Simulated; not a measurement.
# CFLiSi: results and run times by method

CFLiSi (SMILES F[Si]1=[C+][Li-]1) has 4 atoms, and is taken here as neutral and with spin multiplicity 1. A run at the CCSD(T)/def2-TZVPP level (123 basis functions) needed 6.9 s, on 2 threads of an Arm Neoverse V2.

Neighbour distances: Si–F 1.61 Å, Si–C 1.67 Å, Li–Si 2.76 Å, Li–C 1.93 Å. Single points, run with an electronic-structure code. Hardware for each run: 2 threads of an Arm Neoverse V2.
- PBE0 (def2-TZVPD, 137 functions; also forces): 1.6 s; energy −434.65214 hartree, HOMO–LUMO gap 3.46 eV, dipole 5.64 D
- CCSD(T) (def2-TZVPP, 123 functions; 7 frozen orbitals): 6.9 s; energy −434.25284 hartree, correlation energy −0.60633 hartree

No cost ratio is given, since the runs differ in settings.

Another geometry was used too. Neighbour distances: Si–F 1.63 Å, Si–C 1.71 Å, Li–Si 2.81 Å, Li–C 1.91 Å. Single point, computed with an electronic-structure code. Settings: def2-SVP (55 functions); no search from other starts. r²SCAN-D4 took 0.76 s on 2 threads of an Arm Neoverse V2. Result: energy −434.56157 hartree.

The CCSD(T)/def2-TZVPP run was launched with `dft run input.yaml --threads 2 --pin off --max-ram 4350MiB --events-out events.jsonl --progress --plain --runs-dir runs`.

Times are wall-clock times, each measured once on a host shared with other jobs, which makes it rough. The times of the program are those of a development build of December 2026. Unless noted, its times include a search for a lower state from other starts. The results hold for the settings shown, and need not be converged.
